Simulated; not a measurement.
# The cost of calculations on C6H9FO

C6H9FO (SMILES CC1CCC(F)C1=O) has 17 atoms, and is taken here as neutral and with spin multiplicity 1. A run at the CCSD(T)/def2-SVP level (157 basis functions) needed 59 s, on 4 threads of an Arm Neoverse V1. Every run below took under a minute.

Neighbour distances: C–F 1.40 Å, C–O 1.20 Å, C–C 1.51 to 1.55 Å, C–H 1.10 to 1.11 Å. Single points, computed with an electronic-structure code. Each one ran with 4 threads of an Arm Neoverse V1.

| Method | Basis | Energy (hartree) | Correlation energy (hartree) | HOMO–LUMO gap (eV) | Dipole (D) | Wall time | Notes |
| --- | --- | --- | --- | --- | --- | --- | --- |
| PBE0 | def2-SVPD (238 functions) | −408.39182 | – | 6.05 | 3.71 | 7.2 s | also forces |
| MP2 | def2-TZVPP (374 functions) | −408.38106 | −1.47543 | – | – | 12 s | 8 frozen orbitals |
| CCSD(T) | def2-SVP (157 functions) | −407.72507 | −1.28928 | – | – | 59 s | 8 frozen orbitals |

No ratio to PBE0/def2-SVPD is drawn for MP2/def2-TZVPP or CCSD(T)/def2-SVP, since the runs differ in settings.

Another geometry was used too. Neighbour distances: C–F 1.38 Å, C–O 1.20 Å, C–C 1.52 to 1.54 Å, C–H 1.09 to 1.10 Å. Single point, run with an electronic-structure code. Settings: def2-SVP (157 functions); no search from other starts. r²SCAN-D4 took 2.2 s on 4 threads of an Arm Neoverse V1. Result: energy −408.59107 hartree.

The CCSD(T)/def2-SVP run was launched with `dft run input.yaml --threads 4 --pin off --max-ram 7830MiB --events-out events.jsonl --progress --plain --runs-dir runs`.

Each time is the wall time of a single run on a shared host, where other jobs can slow it. The program was a development build of December 2026, and later builds may differ in speed. Unless noted, its times include a search for a lower state from other starts. The results hold for the settings shown, and need not be converged.
